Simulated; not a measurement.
# B32As31F at 2 levels of theory: results, times and hardware

The system is a supercell of composition B32As31F with a charge of +1 per cell. A run at the HSE06 level (64 atoms, 1×1×1 shifted k mesh) needed 32 s, on one NVIDIA GB200 GPU and 8 threads of an Arm Neoverse V2. Every run below took under a minute.

Cell: 64 atoms, edges of 9.536 Å, angles of 90°, 13.55 Å³ per atom. Single point with forces, populations and analysis of states, run with an electronic-structure code. Settings: plane waves to 420 eV with PAW; a 1×1×1 shifted k mesh; spin-polarised; symmetry off. HSE06 took 32 s on one NVIDIA GB200 GPU and 8 threads of an Arm Neoverse V2. Result: gap 1.01 eV, largest force 0.266 eV/Å, net moment 1.00 μB.

At one k point in this cell, the results of HSE06 may be off.

Starting cell: 64 atoms, edges of 9.536 Å, angles of 90°, 13.55 Å³ per atom. Its atoms' positions may differ from those above. Relaxation of the atoms, run with an electronic-structure code. Further output: populations. Settings: plane waves to 420 eV with PAW; a 1×1×1 shifted k mesh; spin-polarised; symmetry off. PBEsol took 9.2 s on one NVIDIA GB200 GPU and 8 threads of an Arm Neoverse V2. Result: gap 0.41 eV, net moment 1.00 μB.

The HSE06 run was launched with `dft run in.yaml --threads 8 --pin off --max-ram 118750MiB --runs-dir r --events-out ev --progress --plain --backend cuda --devices 0, --max-vram 170GiB`.

Each time is the wall time of a single run on a host shared with other jobs, which makes it rough. Other jobs may have used the GPU too. The program was a development build of December 2026, and later builds may differ in speed. With spin, its times can include a search for a lower state. Gaps lie between the cell's highest filled and lowest empty level on the k mesh. The results hold for the settings shown, and need not be converged.
